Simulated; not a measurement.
How long does CCSD(T) take for AlSiH7O4?

AlSiH7O4 (SMILES [OH][Al-]([OH])([OH2+])[O][SiH3]) has 13 atoms, and is taken here as neutral and with spin multiplicity 1. A run at the CCSD(T)/def2-SVP level (127 basis functions) took 16 s, on 2 threads of an Intel Xeon Platinum 8488C (Sapphire Rapids). Every run below took under a minute.

Neighbour distances: Si–O 1.64 Å, Al–O 1.71 to 1.97 Å, Si–H 1.50 Å, O–H 0.96 to 0.98 Å. Single points, run with an electronic-structure code. Each run used 2 threads of an Intel Xeon Platinum 8488C (Sapphire Rapids).

Method   Basis                       Energy (hartree)  Correlation energy (hartree)  HOMO–LUMO gap (eV)  Dipole (D)  Wall time  Notes
PBE0     def2-SVPD (196 functions)   −836.33909        –                             7.59                2.22        6.3 s      also forces
MP2      def2-TZVPP (306 functions)  −835.98961        −1.18504                      –                   –           8.4 s      14 frozen orbitals
CCSD(T)  def2-SVP (127 functions)    −835.20905        −0.98504                      –                   –           16 s       14 frozen orbitals

No ratio to PBE0/def2-SVPD is drawn for MP2/def2-TZVPP or CCSD(T)/def2-SVP, since the runs differ in settings.

Another geometry was used too. Neighbour distances: Si–O 1.60 Å, Al–O 1.66 to 1.99 Å, Si–H 1.47 Å, O–H 0.94 to 0.96 Å. Single point, run with an electronic-structure code. Settings: def2-SVP (127 functions); no search from other starts. r²SCAN-D4 took 2.6 s on 2 threads of an Arm Neoverse V2. Result: energy −836.65165 hartree, HOMO–LUMO gap 6.37 eV.

The CCSD(T)/def2-SVP run was launched with:
    dft run input.yaml --threads 2 --pin off --max-ram 6090MiB --events-out events.jsonl --progress --plain --runs-dir runs

Times are wall-clock times, each measured once on a host shared with other jobs, which makes it rough. The times of the program are those of a development build of December 2026. Unless noted, its times include a search for a lower state from other starts. Results belong to these settings; their convergence is not shown here.
